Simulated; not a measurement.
# The cost of calculations on Pb2S4

Pb2S4 has 6 atoms, and is taken here as neutral and with spin multiplicity 1. A run at the CCSD(T)/def2-SVP level (124 basis functions) needed 5.5 s, on 4 threads of an AMD EPYC 9B45 (Zen 5), building on an earlier run.

Neighbour distances: Pb–Pb 3.54 Å, Pb–S 2.59 to 2.85 Å, S–S 2.15 Å. Single points, run with an electronic-structure code. Settings: no search from other starts; core potential; started from an earlier run. Hardware for each run: 4 threads of an AMD EPYC 9B45 (Zen 5).

| Method | Basis | Energy (hartree) | Correlation energy (hartree) | HOMO–LUMO gap (eV) | Wall time | Notes |
| --- | --- | --- | --- | --- | --- | --- |
| LDA | def2-TZVP (248 functions) | −1972.80942 | – | 1.81 | 0.85 s |  |
| revPBE-D4 | def2-TZVP (248 functions) | −1978.66968 | – | 1.97 | 1.2 s |  |
| r²SCAN-D4 | def2-TZVP (248 functions) | −1978.83955 | – | 2.25 | 2.8 s |  |
| PBE0-D4 | def2-TZVP (248 functions) | −1978.21827 | – | 3.69 | 2.8 s |  |
| B2PLYP | def2-TZVP (248 functions) | −1977.79513 | – | – | 4.1 s | 28 frozen orbitals |
| MP2 | def2-TZVP (248 functions) | −1975.47638 | −1.48456 | – | 3.0 s | 28 frozen orbitals |
| RPA@PBE | def2-TZVP (248 functions) | −1975.99358 | −2.10753 | – | 3.4 s | 28 frozen orbitals |
| CCSD(T) | def2-SVP (124 functions) | −1974.19868 | −0.77127 | – | 5.5 s | 28 frozen orbitals |

No ratio to LDA/def2-TZVP is drawn for the higher levels, because of different settings or a start from an earlier run.

The CCSD(T)/def2-SVP run was launched with `dft run in.yaml --threads 4 --pin off --events-out ev --progress --plain --max-ram 4787MiB`.

Times are wall-clock times, each measured once on a shared host, where other jobs can slow it. The times of the program are those of a development build of December 2026. The results hold for the settings shown, and need not be converged.
